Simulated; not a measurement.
# The cost of calculations on LiSi11N16H

The system is a supercell of composition LiSi11N16H with a charge of −2 per cell. A run at the HSE06 level (29 atoms, 1×1×1 shifted k mesh) needed 8.2 s, on 8 threads of an Arm Neoverse V2, building on an earlier run. Every run below took under ten seconds.

Cell: 29 atoms, edges of 7.663, 7.663 and 5.852 Å, angles of 90°, 90° and 120°, 10.26 Å³ per atom. Single points with forces, computed with an electronic-structure code. Settings: a 1×1×1 shifted k mesh; no spin polarisation. Each run used 8 threads of an Arm Neoverse V2.

| Method | Basis | Gap (eV) | Largest force (eV/Å) | Wall time | Notes |
| --- | --- | --- | --- | --- | --- |
| LDA | PAW (an earlier set), 420 eV | 4.48 | 0.407 | 1.3 s |  |
| PBE | PAW (an earlier set), 550 eV | 4.59 | 0.020 | 1.7 s |  |
| r²SCAN | PAW (an earlier set), 500 eV | 5.19 | 0.398 | 2.4 s |  |
| HSE06 | PAW (an earlier set), 420 eV | 6.06 | 0.384 | 8.2 s | started from an earlier run; also populations and analysis of states |

No ratio to PBE is drawn for r²SCAN or HSE06, since the runs differ in settings. From LDA to HSE06 the gap goes from 4.48 to 6.06 eV.

The HSE06 run was launched with `dft run input.yaml --threads 8 --pin off --max-ram 19783MiB --backend cpu --events-out ev --progress --plain --runs-dir out`.

Times are wall-clock times, each measured once on a host shared with other jobs, which makes it rough. The times of the program are those of a development build of December 2026. Gaps lie between the cell's highest filled and lowest empty level on the k mesh. The 1×1×1 mesh is coarse, and a denser one would cost more. Results belong to these settings; their convergence is not shown here.
